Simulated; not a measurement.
# CH7FO3Si3: results and run times by method

CH7FO3Si3 (SMILES FC[SiH]1O[SiH2]O[SiH2]O1) has 15 atoms, and is taken here as neutral and with spin multiplicity 1. A run at the CCSD(T)/def2-SVP level (159 basis functions) finished in 51 s, on 4 threads of an Arm Neoverse V1. Every run below took under a minute.

Neighbour distances include: Si–O 1.67 Å, Si–C 1.89 Å, C–F 1.40 Å, Si–H 1.48 Å. Single points, run with an electronic-structure code. Each one ran with 4 threads of an Arm Neoverse V1.
- MP2 (def2-TZVPP, 379 functions; 20 frozen orbitals): 14 s; energy −1234.74270 hartree, correlation energy −1.46179 hartree
- CCSD(T) (def2-SVP, 159 functions; 20 frozen orbitals): 51 s; energy −1233.71475 hartree, correlation energy −1.22475 hartree

No ratio is drawn from the two times, since the runs differ in settings.

Another geometry was used too. Neighbour distances include: Si–O 1.62 to 1.63 Å, Si–C 1.90 Å, C–F 1.38 Å, Si–H 1.45 Å. Single point, computed with an electronic-structure code. Settings: def2-SVP (159 functions); no search from other starts. r²SCAN-D4 took 2.7 s on 4 threads of an Arm Neoverse V1. Result: energy −1235.74529 hartree.

The CCSD(T)/def2-SVP run was launched with `dft run input.yaml --threads 4 --pin off --max-ram 7830MiB --events-out events.jsonl --progress --plain --runs-dir runs`.

Times are wall-clock times, each measured once on a shared host, where other jobs can slow it. The times of the program are those of a development build of December 2026. Unless noted, its times include a search for a lower state from other starts. Results belong to these settings; their convergence is not shown here.
